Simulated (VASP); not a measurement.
# How long does r²SCAN take for Co3Sn2S2?

The system is a crystal of composition Co3Sn2S2. A run at the r²SCAN level (7 atoms, 6×6×6 k mesh) took 41 min in VASP, with 1 MPI rank on an AMD EPYC (Zen 5).

Cell: 7 atoms, space group R-3m, edges of 5.359 Å, angles of 60°, 15.54 Å³ per atom. Single points with forces and stress, run with VASP 6.6.1.
- LDA (plane waves to 520 eV with PAW (Co, S, Sn_d); 12×12×12 mesh; no spin polarisation): 11 min with 1 MPI rank on an AMD EPYC 9R45 (Zen 5); no gap, pressure −9.3 GPa, largest force 1.037 eV/Å
- PBE (plane waves to 520 eV with PAW (Co, S, Sn_d); 6×6×6 mesh; spin-polarised; also populations): 6.1 min with 1 MPI rank on an Intel Xeon Platinum 8259CL (Cascade Lake); no gap, pressure 0.6 GPa, largest force 0.468 eV/Å, net moment 0.96 μB
- r²SCAN (plane waves to 660 eV with PAW (Co, S, Sn_d); 6×6×6 mesh; spin-polarised; also populations and fields on a grid): 41 min with 1 MPI rank on an AMD EPYC (Zen 5); no gap, pressure −2.4 GPa, largest force 0.705 eV/Å, net moment 0.00 μB

No ratio to PBE is drawn for r²SCAN, since the runs differ in hardware and settings. The time of r²SCAN includes a first step with PBE, which took 12 min.

Each step of the r²SCAN run was launched with `mpirun -np 1 vasp_std > vasp.out`.

Each time is the wall time of a single run on a host shared with other jobs, which makes it rough. Some runs may not have reached the lowest state. Results belong to these settings; their convergence is not shown here.
